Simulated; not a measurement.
# How long does MP2 take for C3H5BrSi?

C3H5BrSi (SMILES C[SiH]1C=C1Br) has 10 atoms, and is taken here as neutral and with spin multiplicity 3, which need not be its ground state. A run at the MP2/def2-mTZVP level (130 basis functions) finished in 10 s, on 4 threads of an Arm Neoverse V1. Every run below took under a minute.

Neighbour distances include: C–Br 1.87 Å, Si–C 1.80 to 1.86 Å, C–C 1.33 Å, Si–H 1.48 Å. Single points, computed with an electronic-structure code. Settings: unrestricted. Hardware for each run: 4 threads of an Arm Neoverse V1.
- PBE-QIDH (aug-cc-pVDZ, 177 functions; 17 frozen orbitals): 27 s; energy −2979.66785 hartree
- MP2 (def2-mTZVP, 130 functions; 17 frozen orbitals): 10 s; energy −2978.33980 hartree, correlation energy −0.65779 hartree

No cost ratio is given, since the runs differ in settings.

The MP2/def2-mTZVP run was launched with `dft run in.yaml --threads 4 --pin off --events-out ev --progress --plain --max-ram 10444MiB`.

Each time is the wall time of a single run on a host shared with other jobs, which makes it rough. The program was a development build of December 2026, and later builds may differ in speed. Unless noted, its times include a search for a lower state from other starts. Results belong to these settings; their convergence is not shown here.
